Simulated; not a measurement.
The cost of calculations on C2H2ClSi

C2H2ClSi has 6 atoms, and is taken here with a charge of +1 and with spin multiplicity 1. A run at the CCSD(T)/def2-TZVPP level (174 basis functions) needed 28 s, on 2 threads of an Arm Neoverse V2.

Neighbour distances include: C–Cl 1.92 Å, Si–C 1.82 to 1.93 Å, C–C 1.29 Å, Cl–H 1.30 Å. Single points, computed with an electronic-structure code. Settings: def2-TZVPP (174 functions). Each one ran with 2 threads of an Arm Neoverse V2.

Method     Energy (hartree)  Correlation energy (hartree)  HOMO–LUMO gap (eV)  Wall time  Notes
PBE-D4     −826.31207        –                             –                   3.9 s
r²SCAN-D4  −826.63037        –                             –                   4.4 s
B3LYP-D4   −826.77805        –                             –                   2.3 s
PBE0-D4    −826.37022        –                             5.70                2.8 s
ωB97M-V    −826.66778        –                             –                   7.5 s
CCSD(T)    −825.62608        −0.65488                      –                   28 s       12 frozen orbitals

On like hardware and at like settings, ωB97M-V took about 1.7 times as long as r²SCAN-D4, and CCSD(T) about 6.4 times.

The CCSD(T) run was launched with:
    dft run in.yaml --threads 2 --pin off --events-out ev --progress --plain --max-ram 4352MiB

Each time is the wall time of a single run on a shared host, where other jobs can slow it. The program was a development build of December 2026, and later builds may differ in speed. Unless noted, its times include a search for a lower state from other starts. Results belong to these settings; their convergence is not shown here.
